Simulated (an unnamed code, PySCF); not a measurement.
How long does CCSD(T) take for C4AlN4?

C4AlN4 has 9 atoms, and is taken here with a charge of −1 and with spin multiplicity 1. A run at the CCSD(T)/def2-SVPD level (184 basis functions) took 2.2 min in the unnamed code, on 4 threads of an Arm Neoverse N1, building on an earlier run.

Neighbour distances: Al–C 1.97 to 1.98 Å, C–N 1.17 Å. Single points, computed with the unnamed code. Each run used 4 threads of an Arm Neoverse N1.

Method        Basis                       Energy (hartree)  Correlation energy (hartree)  HOMO–LUMO gap (eV)  Wall time  Notes
PBE-D4        def2-mTZVP (174 functions)  −614.13244        –                             –                   2.3 s      scalar-relativistic; also forces
r²SCAN-D4     def2-TZVPD (339 functions)  −613.92763        –                             6.83                13 s       no search from other starts; started from an earlier run
HF            6-31G (85 functions)        −611.15280        –                             15.51               0.75 s     no search from other starts
CAM-B3LYP-D4  def2-TZVPD (339 functions)  −614.00837        –                             11.22               13 s       no search from other starts; started from an earlier run
PBE0-D4       def2-TZVPD (339 functions)  −613.60534        –                             8.71                11 s       no search from other starts; started from an earlier run
ωB97M-V       def2-TZVPD (339 functions)  −614.07065        –                             12.20               30 s       no search from other starts; started from an earlier run
B2PLYP        def2-TZVPD (339 functions)  −613.79067        –                             –                   22 s       13 frozen orbitals; no search from other starts; started from an earlier run
MP2           def2-TZVPD (339 functions)  −612.92842        −1.41152                      –                   15 s       13 frozen orbitals; no search from other starts; started from an earlier run
RPA@PBE       def2-TZVPD (339 functions)  −613.58388        −2.15090                      –                   21 s       13 frozen orbitals; no search from other starts; started from an earlier run
CCSD(T)       def2-SVPD (184 functions)   −612.29477        −1.28770                      –                   2.2 min    13 frozen orbitals; no search from other starts; started from an earlier run

No ratio to PBE-D4/def2-mTZVP is drawn for the higher levels, since the runs differ in settings.

Another geometry was used too. Neighbour distances: Al–C 2.00 Å, C–N 1.16 Å. TDDFT calculations with polarisability, computed with PySCF 2.14.0 (with in-house routines). Settings: density fitting. Hardware for each run: 1 thread of an Arm Neoverse V1.

Method  Basis                        Lowest singlet excitation (eV)  HOMO–LUMO gap (eV)  Notes
KT3     aug-cc-pVDZ (211 functions)  6.57                            6.52                6 singlets and 2 triplets; Tamm–Dancoff
PBE0    def2-SVPD (184 functions)    7.02                            8.90                6 singlets and 2 triplets; also fields on a grid

The CCSD(T)/def2-SVPD run was launched with:
    dft run in.yaml --threads 4 --pin off --events-out ev --progress --plain --max-ram 8704MiB

Times are wall-clock times, each measured once on a host shared with other jobs, which makes it rough. The unnamed code was a development build of December 2026, and later builds may differ in speed. Unless noted, its times include a search for a lower state from other starts. The results hold for the settings shown, and need not be converged.
